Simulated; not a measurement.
# What revPBE and r²SCAN cost for C2H8N2O

C2H8N2O has 13 atoms, and is taken here with a charge of −1 and with spin multiplicity 2. A run at the r²SCAN-D3(BJ)/cc-pVTZ level (262 basis functions) needed 6.0 s, on 4 threads of an AMD EPYC 9R45 (Zen 5). Every run below took under ten seconds.

Neighbour distances include: C–O 1.41 Å, C–N 1.44 to 1.45 Å, C–C 1.52 Å, O–H 0.96 Å. Single points, run with an electronic-structure code. Settings: unrestricted. Hardware for each run: 4 threads of an AMD EPYC 9R45 (Zen 5).

| Method | Basis | Energy (hartree) | Wall time | Notes |
| --- | --- | --- | --- | --- |
| revPBE | def2-mTZVPP (150 functions) | −265.63788 | 1.3 s |  |
| r²SCAN-D3(BJ) | cc-pVTZ (262 functions) | −265.61803 | 6.0 s | also forces |

No ratio is drawn from the two times, since the runs differ in settings.

The r²SCAN-D3(BJ)/cc-pVTZ run was launched with `dft run in.yaml --threads 4 --pin off --events-out ev --progress --plain --max-ram 10444MiB`.

Times are wall-clock times, each measured once on a host shared with other jobs, which makes it rough. The times of the program are those of a development build of December 2026. Unless noted, its times include a search for a lower state from other starts. The results hold for the settings shown, and need not be converged.
